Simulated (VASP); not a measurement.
# PtAl2 at 2 levels of theory: results, times and hardware

The system is a periodic cell of composition PtAl2. A run at the r²SCAN level (24 atoms, 5×5×5 k mesh) needed 21 min in VASP, with 1 MPI rank on an Intel Xeon.

Cell: 24 atoms, space group Fm-3m, edges of 8.358 Å, angles of 60°, 17.20 Å³ per atom. Single points with field gradients, computed with VASP 6.6.1. Settings: a 5×5×5 k mesh; no spin polarisation.

| Method | Basis | Gap (eV) | Pressure (GPa) | Wall time | Hardware |
| --- | --- | --- | --- | --- | --- |
| PBEsol | PAW (Al, Pt), 520 eV | none | −1.0 | 19 min | 1 MPI rank, Intel Xeon Platinum 8259CL (Cascade Lake) |
| r²SCAN | PAW (Al, Pt), 440 eV | none | −0.7 | 21 min | 1 MPI rank, Intel Xeon |

No ratio is drawn from the two times, since the runs differ in hardware and settings. The time of r²SCAN includes a first step with PBE, which took 5.4 min.

Each step of the r²SCAN run was launched with `mpirun -np 1 vasp_std > vasp.out`.

Times are wall-clock times, each measured once on a shared host, where other jobs can slow it. Results belong to these settings; their convergence is not shown here.
